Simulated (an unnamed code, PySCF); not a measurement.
C3H11GeN at 3 levels of theory: results, times and hardware

C3H11GeN (SMILES CCC[NH][GeH3]) has 16 atoms, and is taken here as neutral and with spin multiplicity 1. A TDDFT calculation at the PBE0/def2-SVPD level (206 basis functions) finished in PySCF, on 1 thread of an Arm Neoverse V2.

Neighbour distances include: Ge–N 1.80 Å, C–N 1.45 Å, C–C 1.52 to 1.53 Å, Ge–H 1.49 to 1.51 Å. Single points, run with the unnamed code. Hardware for each run: 4 threads of an Arm Neoverse V1.

Method     Basis                     Energy (hartree)  Wall time  Notes
r²SCAN-D4  def2-SVP (143 functions)  −2252.17952       2.1 s      no search from other starts
HF         STO-3G (49 functions)     −2224.14976       0.20 s

No cost ratio is given, since the runs differ in settings.

Neighbour distances include: Ge–N 1.80 Å, C–N 1.45 Å, C–C 1.52 to 1.53 Å, Ge–H 1.49 to 1.51 Å. TDDFT calculation with polarisability and fields on a grid, computed with PySCF 2.14.0 (with in-house routines). Settings: def2-SVPD (206 functions); density fitting; PBE0 (6 singlets and 2 triplets). Result: lowest singlet excitation 5.59 eV, HOMO–LUMO gap 6.93 eV.

The r²SCAN-D4/def2-SVP run was launched with:
    dft run input.yaml --threads 4 --pin off --max-ram 7830MiB --events-out events.jsonl --progress --plain --runs-dir runs

Times are wall-clock times, each measured once on a host shared with other jobs, which makes it rough. The times of the unnamed code are those of a development build of December 2026. Unless noted, its times include a search for a lower state from other starts. Results belong to these settings; their convergence is not shown here.
